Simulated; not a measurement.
CH6ClGaSi: results and run times by method

CH6ClGaSi (SMILES [CH3][GaH-]([SiH2+])[Cl]) has 10 atoms, and is taken here as neutral and with spin multiplicity 1. A run at the r²SCAN-D4/def2-SVP level (112 basis functions) finished in 2.5 s, on 2 threads of an Intel Xeon Platinum 8259CL (Cascade Lake). Every run below took under ten seconds.

Neighbour distances include: Ga–Cl 2.09 Å, Ga–Si 2.53 Å, Ga–C 2.04 Å, Ga–H 1.58 Å. Single points, run with an electronic-structure code. Each one ran with 2 threads of an Intel Xeon Platinum 8259CL (Cascade Lake).

Method     Basis                     Energy (hartree)  HOMO–LUMO gap (eV)  Wall time  Notes
r²SCAN-D4  def2-SVP (112 functions)  −2715.63867       1.89                2.5 s      no search from other starts
HF         STO-3G (47 functions)     −2681.96844       –                   0.48 s

No ratio is drawn from the two times, since the runs differ in settings.

The r²SCAN-D4/def2-SVP run was launched with:
    dft run input.yaml --threads 2 --pin off --max-ram 4350MiB --events-out events.jsonl --progress --plain --runs-dir runs

Each time is the wall time of a single run on a host shared with other jobs, which makes it rough. The times of the program are those of a development build of December 2026. Unless noted, its times include a search for a lower state from other starts. The results hold for the settings shown, and need not be converged.
